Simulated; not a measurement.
How long does CCSD(T) take for CH4ClFSi2?

CH4ClFSi2 (SMILES F[Si]1(Cl)C[SiH2]1) has 9 atoms, and is taken here as neutral and with spin multiplicity 1. A run at the CCSD(T)/def2-TZVPP level (244 basis functions) took 84 s, on 4 threads of a virtual AMD Turin. Every run below took under five minutes.

Neighbour distances include: Si–Cl 2.04 Å, Si–Si 2.23 Å, Si–F 1.59 Å, Si–C 1.85 to 1.94 Å. Single points, run with an electronic-structure code. Hardware for each run: 4 threads of a virtual AMD Turin.

Method      Basis                       Energy (hartree)  Correlation energy (hartree)  HOMO–LUMO gap (eV)  Dipole (D)  Wall time  Notes
BLYP-D4     def2-TZVPP (244 functions)  −1179.69138       –                             4.40                –           1.9 s
revPBE-D4   def2-TZVPP (244 functions)  −1179.48428       –                             4.43                –           1.6 s
B97M-V      def2-TZVPP (244 functions)  −1179.41785       –                             4.83                –           5.5 s
r²SCAN-D4   def2-TZVPP (244 functions)  −1179.57205       –                             4.87                1.77        3.8 s      also forces
HSE06-D4    def2-TZVPP (244 functions)  −1179.15682       –                             5.58                –           3.1 s
PBE0-D4     def2-TZVPP (244 functions)  −1179.18448       –                             6.35                –           3.0 s
r²SCAN0-D4  def2-TZVPP (244 functions)  −1179.54400       –                             6.64                –           4.1 s
PBE-QIDH    def2-TZVPP (244 functions)  −1178.90545       –                             –                   –           4.6 s      17 frozen orbitals
MP2         def2-QZVPP (444 functions)  −1178.12127       −0.91341                      –                   –           19 s       17 frozen orbitals
RPA@PBE     def2-TZVPP (244 functions)  −1178.49182       −1.38877                      –                   –           6.0 s      17 frozen orbitals
CCSD(T)     def2-TZVPP (244 functions)  −1178.09387       −0.92322                      –                   –           84 s       17 frozen orbitals

At the same numerical settings on the same kind of machine, PBE-QIDH/def2-TZVPP took about 2.5 times as long as BLYP-D4/def2-TZVPP, RPA@PBE/def2-TZVPP about 3.2 times and CCSD(T)/def2-TZVPP about 45 times. No ratio to BLYP-D4/def2-TZVPP is drawn for r²SCAN-D4/def2-TZVPP or MP2/def2-QZVPP, since the runs differ in settings.

Times are wall-clock times, each measured once on a shared host, where other jobs can slow it. The program was a development build of December 2026, and later builds may differ in speed. Unless noted, its times include a search for a lower state from other starts. Results belong to these settings; their convergence is not shown here.
